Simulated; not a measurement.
# What PBE and PBE0 cost for CH3F3SZr

CH3F3SZr has 9 atoms, and is taken here as neutral and with spin multiplicity 3, which need not be its ground state. A run at the PBE0-D4/def2-TZVP level (219 basis functions) finished in 23 s, on 4 threads of an Arm Neoverse V1. Every run below took under a minute.

Neighbour distances include: Zr–S 2.43 Å, Zr–F 1.91 Å, Zr–C 3.06 Å, C–S 1.85 Å. Single points, computed with an electronic-structure code. Settings: def2-TZVP (219 functions); unrestricted; no search from other starts; core potential. Each run used 4 threads of an Arm Neoverse V1.

| Method | Energy (hartree) | Wall time | Notes |
| --- | --- | --- | --- |
| PBE-D4 | −784.52260 | 5.5 s | started from an earlier run |
| r²SCAN-D4 | −784.86056 | 14 s | started from an earlier run |
| PBE0-D4 | −784.51968 | 23 s |  |

No ratio to PBE-D4 is drawn for r²SCAN-D4 or PBE0-D4, because of different settings or a start from an earlier run.

The PBE0-D4 run was launched with `dft run in.yaml --threads 4 --pin off --events-out ev --progress --plain --max-ram 8704MiB`.

Times are wall-clock times, each measured once on a shared host, where other jobs can slow it. The times of the program are those of a development build of December 2026. Results belong to these settings; their convergence is not shown here.
